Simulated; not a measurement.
# How long does CCSD(T) take for SnSi2NH6F?

SnSi2NH6F (SMILES [F][Sn][N]([SiH3])[SiH3]) has 11 atoms, and is taken here as neutral and with spin multiplicity 1. A run at the CCSD(T)/def2-TZVPP level (280 basis functions) took 8.4 min, on 4 threads of an Arm Neoverse V1. Every run below took under ten minutes.

Neighbour distances: Sn–F 1.95 Å, Sn–N 2.04 Å, Si–N 1.73 to 1.75 Å, Si–H 1.48 to 1.49 Å. Single points, computed with an electronic-structure code. Settings: core potential. Hardware for each run: 4 threads of an Arm Neoverse V1.

| Method | Basis | Energy (hartree) | Correlation energy (hartree) | HOMO–LUMO gap (eV) | Dipole (D) | Wall time | Notes |
| --- | --- | --- | --- | --- | --- | --- | --- |
| BLYP-D4 | def2-TZVPP (280 functions) | −951.62453 | – | 3.31 | – | 3.5 s |  |
| revPBE-D4 | def2-TZVPP (280 functions) | −951.58070 | – | 3.41 | – | 3.5 s |  |
| B97M-V | def2-TZVPP (280 functions) | −951.49066 | – | 3.72 | – | 14 s |  |
| r²SCAN-D4 | def2-TZVPP (280 functions) | −951.64144 | – | 3.72 | 2.47 | 9.0 s | also forces |
| HSE06-D4 | def2-TZVPP (280 functions) | −951.26394 | – | 4.50 | – | 6.5 s |  |
| PBE0-D4 | def2-TZVPP (280 functions) | −951.28650 | – | 5.25 | – | 6.0 s |  |
| ωB97X-V | def2-TZVPP (280 functions) | −951.52193 | – | 9.45 | – | 14 s |  |
| B2PLYP | def2-TZVPP (280 functions) | −951.13975 | – | – | – | 11 s | 16 frozen orbitals |
| MP2 | def2-QZVPP (516 functions) | −950.12402 | −1.29672 | – | – | 38 s | 16 frozen orbitals |
| RPA@PBE | def2-TZVPP (280 functions) | −950.34680 | −1.63507 | – | – | 11 s | 16 frozen orbitals |
| CCSD(T) | def2-TZVPP (280 functions) | −949.89083 | −1.09256 | – | – | 8.4 min | 16 frozen orbitals |

With matching settings and hardware, B2PLYP/def2-TZVPP took about 3.1 times as long as BLYP-D4/def2-TZVPP, RPA@PBE/def2-TZVPP about 3.1 times and CCSD(T)/def2-TZVPP about 140 times. No ratio to BLYP-D4/def2-TZVPP is drawn for r²SCAN-D4/def2-TZVPP or MP2/def2-QZVPP, since the runs differ in settings.

The CCSD(T)/def2-TZVPP run was launched with `dft run in.yaml --threads 4 --pin off --events-out ev --progress --plain --max-ram 11315MiB`.

Times are wall-clock times, each measured once on a shared host, where other jobs can slow it. The program was a development build of December 2026, and later builds may differ in speed. Unless noted, its times include a search for a lower state from other starts. Results belong to these settings; their convergence is not shown here.
